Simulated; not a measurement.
# What PBE and HSE06 cost for NpO2

The system is a crystal of composition NpO2. A run at the HSE06 level (3 atoms, 6×6×4 k mesh) finished in 93 s, on 2 threads of an Arm Neoverse V1, building on an earlier run. Every run below took under five minutes.

Cell: 3 atoms, space group P-3m1, edges of 3.609, 3.609 and 5.519 Å, angles of 90°, 90° and 120°, 20.76 Å³ per atom. Single points with forces, stress and populations, computed with an electronic-structure code. Settings: plane waves to 420 eV with PAW. Each run used 2 threads of an Arm Neoverse V1.

| Method | k mesh | Gap (eV) | Pressure (GPa) | Largest force (eV/Å) | Net moment (μB) | Wall time | Notes |
| --- | --- | --- | --- | --- | --- | --- | --- |
| PBE+U | 8×8×4 | none | −3.1 | 0.118 | – | 5.2 s | U = 4 eV on Np; no spin polarisation |
| HSE06 | 6×6×4 | 2.87 | −4.7 | 0.526 | 3.00 | 93 s | spin-polarised; started from an earlier run; also fields on a grid |

No ratio is drawn from the two times, since the runs differ in settings.

The HSE06 run was launched with `dft run input.yaml --threads 2 --pin off --max-ram 3072MiB --backend cpu --events-out ev --progress --plain --runs-dir out`.

Each time is the wall time of a single run on a host shared with other jobs, which makes it rough. The program was a development build of December 2026, and later builds may differ in speed. With spin, its times can include a search for a lower state. Gaps are read on the k mesh, which can miss the band edges. Some runs may not have reached the lowest state. The results hold for the settings shown, and need not be converged.
